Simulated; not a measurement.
# What LDA and r²SCAN cost for Ca3Pt4Bi8

The system is a periodic cell of composition Ca3Pt4Bi8. A relaxation of cell and atoms at the r²SCAN level (30 atoms, 4×2×8 k mesh) took 41 min, on 8 threads of an Arm Neoverse N1.

Starting cell: 30 atoms, space group Pbam, edges of 11.023, 17.205 and 4.232 Å, angles of 90°, 26.75 Å³ per atom. Relaxations of cell and atoms, computed with an electronic-structure code. Settings: a 4×2×8 k mesh; no spin polarisation. Each run used 8 threads of an Arm Neoverse N1.
- LDA (plane waves to 420 eV with PAW): 20 min; relaxed volume 24.68 Å³/atom, no gap
- PBEsol (plane waves to 420 eV with PAW): 18 min; relaxed volume 25.41 Å³/atom, no gap
- r²SCAN (plane waves to 500 eV with PAW): 41 min; relaxed volume 26.28 Å³/atom, no gap

No ratio to LDA is drawn for r²SCAN, since the runs differ in settings.

The r²SCAN run was launched with `dft run input.yaml --threads 8 --pin off --max-ram 22528MiB --backend cpu --events-out ev --progress --plain --runs-dir out`.

Times are wall-clock times, each measured once on a host shared with other jobs, which makes it rough. The program was a development build of December 2026, and later builds may differ in speed. The results hold for the settings shown, and need not be converged.
